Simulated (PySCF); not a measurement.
# Timings for C6H7N: ωB97X and PBE0

C6H7N (SMILES C#CC(C=C)=NC) has 14 atoms, and is taken here as neutral and with spin multiplicity 1. An NMR calculation at the PBE0/pcSseg-1 level (154 basis functions) needed 15 s in PySCF, on 1 thread of an Arm Neoverse V1. Every run below took under a minute.

Neighbour distances: C–N 1.27 to 1.43 Å, C–C 1.20 to 1.46 Å, C–H 1.05 to 1.09 Å. NMR calculations with field gradients, computed with PySCF 2.14.0 (with in-house routines). Settings: density fitting. Hardware for each run: 1 thread of an Arm Neoverse V1.
- PBE0 (pcSseg-1, 154 functions): 15 s; mean C shielding 76.9 ppm, mean H shielding 26.84 ppm, HOMO–LUMO gap 5.73 eV
- ωB97X (aug-pcSseg-1, 245 functions): 40 s; mean C shielding 78.4 ppm, mean H shielding 26.93 ppm, HOMO–LUMO gap 9.97 eV

No ratio is drawn from the two times, since the runs differ in settings.

Times are wall-clock times, each measured once on a host shared with other jobs, which makes it rough. Results belong to these settings; their convergence is not shown here.
